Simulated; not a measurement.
# Timings for WMoS4: PBE, HSE06 and more

The system is a crystal of composition WMoS4. A run at the HSE06 level (12 atoms, 2×4×4 k mesh) took 2.2 min, on one NVIDIA H100 GPU and 2 threads of an AMD EPYC 7R13 (Zen 3). Every run below took under five minutes.

Cell: 12 atoms, space group Pmma, edges of 12.462, 3.172 and 5.496 Å, angles of 90°, 18.10 Å³ per atom. Single points with forces, stress and bands on a path, run with an electronic-structure code. Settings: no spin polarisation. Each one ran with one NVIDIA H100 GPU and 2 threads of an AMD EPYC 7R13 (Zen 3).

| Method | Basis | k mesh | Gap (eV) | Pressure (GPa) | Largest force (eV/Å) | Wall time |
| --- | --- | --- | --- | --- | --- | --- |
| PBE | PAW, 420 eV | 2×8×6 | 0.99 | 2.8 | 0.170 | 29 s |
| r²SCAN | PAW, 500 eV | 2×8×6 | 1.09 | 1.2 | 0.054 | 9.9 s |
| HSE06 | PAW, 420 eV | 2×4×4 | 1.55 | −1.9 | 0.391 | 2.2 min |
| PBE0 | PAW, 420 eV | 2×4×4 | 2.22 | −1.9 | 0.381 | 2.1 min |

No ratio to PBE is drawn for r²SCAN, HSE06 or PBE0, since the runs differ in settings.

Starting cell: 12 atoms, space group Pmma, edges of 12.117, 3.152 and 5.461 Å, angles of 90°, 17.38 Å³ per atom. Relaxation of cell and atoms, run with an electronic-structure code. Settings: plane waves to 500 eV with PAW; a 2×8×4 k mesh; no spin polarisation. r²SCAN+rVV10 took 82 s on one NVIDIA H100 GPU and 2 threads of an AMD EPYC 7R13 (Zen 3). Result: relaxed volume 18.10 Å³/atom, gap 1.07 eV.

Each time is the wall time of a single run on a shared host, where other jobs can slow it. Other jobs may have used the GPU too. The times of the program are those of a development build of December 2026. Gaps are read on the k mesh, which can miss the band edges. The results hold for the settings shown, and need not be converged.
